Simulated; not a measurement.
Timings for CHBS: PBE, CCSD(T) and more

CHBS (SMILES B#CS) has 4 atoms, and is taken here as neutral and with spin multiplicity 1. A run at the CCSD(T)/def2-TZVPP level (118 basis functions) finished in 7.5 s, on 2 threads of an Arm Neoverse V1. Every run below took under ten seconds.

Neighbour distances: C–S 1.60 Å, B–C 1.45 Å, S–H 1.37 Å. Single points, run with an electronic-structure code. Settings: def2-TZVPP (118 functions). Each run used 2 threads of an Arm Neoverse V1.

Method     Energy (hartree)  Correlation energy (hartree)  HOMO–LUMO gap (eV)  Wall time  Notes
PBE-D4     −461.31710        –                             –                   1.4 s
r²SCAN-D4  −461.50105        –                             –                   2.9 s
B3LYP-D4   −461.59647        –                             –                   1.2 s
PBE0-D4    −461.34224        –                             2.30                1.1 s
ωB97M-V    −461.51833        –                             –                   3.8 s
CCSD(T)    −460.94358        −0.46227                      –                   7.5 s      7 frozen orbitals

On like hardware and at like settings, r²SCAN-D4 took about 2.0 times as long as PBE-D4, ωB97M-V about 2.7 times and CCSD(T) about 5.3 times. The T1 diagnostic reaches 0.072, so coupled cluster is less dependable here than usual.

The CCSD(T) run was launched with:
    dft run in.yaml --threads 2 --pin off --events-out ev --progress --plain --max-ram 4352MiB

Times are wall-clock times, each measured once on a host shared with other jobs, which makes it rough. The times of the program are those of a development build of December 2026. Unless noted, its times include a search for a lower state from other starts. The results hold for the settings shown, and need not be converged.
